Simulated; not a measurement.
# Timings for NaGa32As32: PBEsol and HSE06

The system is a supercell of composition NaGa32As32 with a charge of +1 per cell. A run at the HSE06 level (65 atoms, 1×1×1 shifted k mesh) needed 79 s, on one NVIDIA H100 GPU and 4 threads of an AMD EPYC 7R13 (Zen 3).

Cell: 65 atoms, edges of 11.320 Å, angles of 90°, 22.32 Å³ per atom. Single point with forces, populations and analysis of states, computed with an electronic-structure code. Settings: plane waves to 420 eV with PAW; a 1×1×1 shifted k mesh; no spin polarisation; symmetry off. HSE06 took 79 s on one NVIDIA H100 GPU and 4 threads of an AMD EPYC 7R13 (Zen 3). Result: largest force 0.117 eV/Å.

At one k point in this cell, the results of HSE06 may be off.

Starting cell: 65 atoms, edges of 11.320 Å, angles of 90°, 22.32 Å³ per atom. Its atoms' positions may differ from those above. Relaxation of the atoms, run with an electronic-structure code. Further output: populations. Settings: plane waves to 420 eV with PAW; a 1×1×1 shifted k mesh; no spin polarisation; symmetry off. PBEsol took 7.1 s on one NVIDIA H100 GPU and 4 threads of an AMD EPYC 7R13 (Zen 3). Result: gap 1.26 eV.

The HSE06 run was launched with `dft run in.yaml --threads 4 --pin off --max-ram 42750MiB --runs-dir r --events-out ev --progress --plain --backend cuda --devices 0, --max-vram 37GiB`.

Times are wall-clock times, each measured once on a shared host, where other jobs can slow it. Other jobs may have used the GPU too. The times of the program are those of a development build of December 2026. Gaps lie between the cell's highest filled and lowest empty level on the k mesh. Results belong to these settings; their convergence is not shown here.
